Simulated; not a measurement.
# Timings for Mg31SbO32: PBEsol and HSE06

The system is a supercell of composition Mg31SbO32 with a charge of +2 per cell. A run at the HSE06 level (64 atoms, 1×1×1 shifted k mesh) finished in 18 s, on one NVIDIA GB200 GPU and 8 threads of an Arm Neoverse V2. Every run below took under a minute.

Cell: 64 atoms, edges of 8.429 Å, angles of 90°, 9.36 Å³ per atom. Single point with forces, populations and analysis of states, computed with an electronic-structure code. Settings: plane waves to 420 eV with PAW; a 1×1×1 shifted k mesh; spin-polarised; symmetry off. HSE06 took 18 s on one NVIDIA GB200 GPU and 8 threads of an Arm Neoverse V2. Result: gap 1.48 eV, largest force 0.231 eV/Å, net moment 1.00 μB.

Starting cell: 64 atoms, edges of 8.429 Å, angles of 90°, 9.36 Å³ per atom. Its atoms' positions may differ from those above. Relaxation of the atoms, computed with an electronic-structure code. Further output: populations. Settings: plane waves to 420 eV with PAW; a 1×1×1 shifted k mesh; spin-polarised; symmetry off. PBEsol took 3.5 s on one NVIDIA GB200 GPU and 8 threads of an Arm Neoverse V2. Result: gap 0.36 eV, net moment 1.00 μB.

The HSE06 run was launched with `dft run in.yaml --threads 8 --pin off --max-ram 118750MiB --runs-dir r --events-out ev --progress --plain --backend cuda --devices 0, --max-vram 170GiB`.

Each time is the wall time of a single run on a shared host, where other jobs can slow it. Other jobs may have used the GPU too. The times of the program are those of a development build of December 2026. With spin, its times can include a search for a lower state. Gaps lie between the cell's highest filled and lowest empty level on the k mesh. The 1×1×1 mesh is coarse, and a denser one would cost more. Results belong to these settings; their convergence is not shown here.
